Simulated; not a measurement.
# What r²SCAN and CCSD(T) cost for CH4OSSi

CH4OSSi (SMILES CO[SiH]=S) has 8 atoms, and is taken here as neutral and with spin multiplicity 1. A run at the CCSD(T)/def2-TZVP level (160 basis functions) needed 41 s, on 2 threads of an Intel Xeon at 2.5 GHz (Skylake/Cascade Lake).

Neighbour distances include: Si–S 1.98 Å, Si–O 1.60 Å, C–O 1.40 Å, Si–H 1.45 Å. Single points, computed with an electronic-structure code. Each run used 2 threads of an Intel Xeon at 2.5 GHz (Skylake/Cascade Lake).

| Method | Basis | Energy (hartree) | Wall time | Notes |
| --- | --- | --- | --- | --- |
| r²SCAN-D4 | def2-SVP (84 functions) | −803.03925 | 2.1 s | no search from other starts |
| HF | STO-3G (32 functions) | −792.31763 | 0.25 s |  |

No cost ratio is given, since the runs differ in settings.

Another geometry was used too. Neighbour distances include: Si–S 1.95 Å, Si–O 1.64 Å, C–O 1.42 Å, Si–H 1.48 Å. Single point, run with an electronic-structure code. Settings: def2-TZVP (160 functions). CCSD(T) (12 frozen orbitals) took 41 s on 2 threads of an Intel Xeon at 2.5 GHz (Skylake/Cascade Lake). Result: energy −802.39319 hartree, correlation energy −0.74492 hartree.

The CCSD(T)/def2-TZVP run was launched with `dft run input.yaml --threads 2 --pin off --max-ram 4350MiB --events-out events.jsonl --progress --plain --runs-dir runs`.

Each time is the wall time of a single run on a host shared with other jobs, which makes it rough. The times of the program are those of a development build of December 2026. Unless noted, its times include a search for a lower state from other starts. The results hold for the settings shown, and need not be converged.
